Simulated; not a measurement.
# The cost of calculations on Si19H26O

Si19H26O has 46 atoms, and is taken here with a charge of −1 and with spin multiplicity 2. A run at the PBE0-D4/def2-TZVP level (890 basis functions) took 20 s, on one NVIDIA H100 GPU and 2 threads of an AMD EPYC 7R13 (Zen 3). Every run below took under a minute.

Neighbour distances: Si–Si 2.35 to 2.38 Å, Si–O 1.57 Å, Si–H 1.51 Å. Single points, run with an electronic-structure code. Settings: def2-TZVP (890 functions); unrestricted; density fitting. Each one ran with one NVIDIA H100 GPU and 2 threads of an AMD EPYC 7R13 (Zen 3).

| Method | Energy (hartree) | Wall time | Notes |
| --- | --- | --- | --- |
| BLYP | −5591.48881 | 42 s | also forces |
| PBE-D4 | −5588.87955 | 13 s | no search from other starts; started from an earlier run |
| PBE0-D4 | −5589.40993 | 20 s | no search from other starts |

No ratio to PBE-D4 is drawn for PBE0-D4, since the runs differ in settings.

The PBE0-D4 run was launched with `dft run in.yaml --threads 2 --pin off --events-out ev --progress --plain --max-ram 22528MiB --backend cuda --devices 0, --max-vram 18GiB`.

Times are wall-clock times, each measured once on a shared host, where other jobs can slow it. Other jobs may have used the GPU too. The times of the program are those of a development build of December 2026. Unless noted, its times include a search for a lower state from other starts. The results hold for the settings shown, and need not be converged.
